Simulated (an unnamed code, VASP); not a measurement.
# PbGe3Se4 at 2 levels of theory: results, times and hardware

The system is a crystal of composition PbGe3Se4. A relaxation of cell and atoms at the r²SCAN+rVV10 level (8 atoms, 4×4×4 k mesh) needed 42 min in VASP, with 1 MPI rank on an AMD EPYC (Zen 3).

Starting cell: 8 atoms, space group Pm-3m, edges of 5.720 Å, angles of 90°, 23.39 Å³ per atom. Relaxation of cell and atoms, computed with VASP 6.6.1. Settings: plane waves to 550 eV with PAW (Ge_d, Pb_d, Se); a 4×4×4 k mesh; no spin polarisation. r²SCAN+rVV10 took 42 min with 1 MPI rank on an AMD EPYC (Zen 3). Result: relaxed volume 23.92 Å³/atom, gap 0.03 eV.

The time of r²SCAN+rVV10 includes a first relaxation with PBE, which took 12 min.

Starting cell: 8 atoms, space group P1, edges of 5.768, 5.634 and 5.684 Å, angles of 90.5°, 89.6° and 91.1°, 23.08 Å³ per atom. Relaxation of cell and atoms, run with the unnamed code. Settings: plane waves to 420 eV with PAW; a 4×4×4 k mesh; no spin polarisation; PBEsol. Result: relaxed volume 24.10 Å³/atom, gap 0.90 eV.

Each step of the r²SCAN+rVV10 run was launched with `mpirun -np 1 vasp_std > vasp.out`.

Times are wall-clock times, each measured once on a shared host, where other jobs can slow it. Gaps are read on the k mesh, which can miss the band edges. The results hold for the settings shown, and need not be converged.
